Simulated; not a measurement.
# C2H10GeO2Si at 2 levels of theory: results, times and hardware

C2H10GeO2Si (SMILES CO[SiH](C)[O][GeH3]) has 16 atoms, and is taken here as neutral and with spin multiplicity 3, which need not be its ground state. A run at the PBE0/def2-SVPD level (228 basis functions) needed 46 s, on 2 threads of an Intel Xeon at 2.7 GHz. Every run below took under a minute.

Neighbour distances include: Ge–O 1.79 Å, Si–O 1.65 to 1.67 Å, Si–C 1.87 Å, C–O 1.41 Å. Single point, run with an electronic-structure code. Settings: def2-SVPD (228 functions); unrestricted. PBE0 took 46 s on 2 threads of an Intel Xeon at 2.7 GHz. Result: energy −2597.87342 hartree.

Another geometry was used too. Neighbour distances include: Ge–O 1.75 Å, Si–O 1.62 to 1.64 Å, Si–C 1.89 Å, C–O 1.40 Å. Single point, run with an electronic-structure code. Settings: def2-SVP (156 functions); unrestricted; no search from other starts. r²SCAN-D4 took 8.1 s on 2 threads of an Intel Xeon at 2.7 GHz. Result: energy −2598.33052 hartree.

The PBE0/def2-SVPD run was launched with `dft run input.yaml --threads 2 --pin off --max-ram 5220MiB --events-out events.jsonl --progress --plain --runs-dir runs`.

Times are wall-clock times, each measured once on a shared host, where other jobs can slow it. The times of the program are those of a development build of December 2026. Unless noted, its times include a search for a lower state from other starts. Results belong to these settings; their convergence is not shown here.
